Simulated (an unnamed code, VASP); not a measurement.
Ba6GaSn8O24 at 2 levels of theory: results, times and hardware

The system is a supercell of composition Ba6GaSn8O24. A run at the HSE06 level (39 atoms, 1×1×1 shifted k mesh) needed 61 s in the unnamed code, on one NVIDIA H100 GPU and 2 threads of an AMD EPYC 7R13 (Zen 3).

Cell: 39 atoms, edges of 8.244 Å, angles of 90°, 14.37 Å³ per atom. Single point with forces, populations and analysis of states, run with the unnamed code. Settings: plane waves to 420 eV with PAW; a 1×1×1 shifted k mesh; spin-polarised; symmetry off. HSE06 took 61 s on one NVIDIA H100 GPU and 2 threads of an AMD EPYC 7R13 (Zen 3). Result: gap 0.63 eV, largest force 0.234 eV/Å, net moment 1.00 μB.

At one k point in this cell, the results of HSE06 may be off.

Starting cell: 39 atoms, edges of 8.244 Å, angles of 90°, 14.37 Å³ per atom. Its atoms' positions may differ from those above. Relaxation of the atoms, run with VASP 6.6.1. Further output: populations. Settings: plane waves to 520 eV with PAW (Ba_sv, Ga_d, O, Sn_d); a 1×1×1 shifted k mesh; spin-polarised; symmetry off; PBEsol.

A busy host probably lengthened the run of PBEsol.

The HSE06 run was launched with:
    dft run in.yaml --threads 2 --pin off --max-ram 30400MiB --runs-dir r --events-out ev --progress --plain --backend cuda --devices 0, --max-vram 18GiB

Times are wall-clock times, each measured once on a shared host, where other jobs can slow it. Other jobs may have used the GPU too. The times of the unnamed code are those of a development build of December 2026. With spin, its times can include a search for a lower state. Gaps lie between the cell's highest filled and lowest empty level on the k mesh. The 1×1×1 mesh is coarse, and a denser one would cost more. The results hold for the settings shown, and need not be converged.
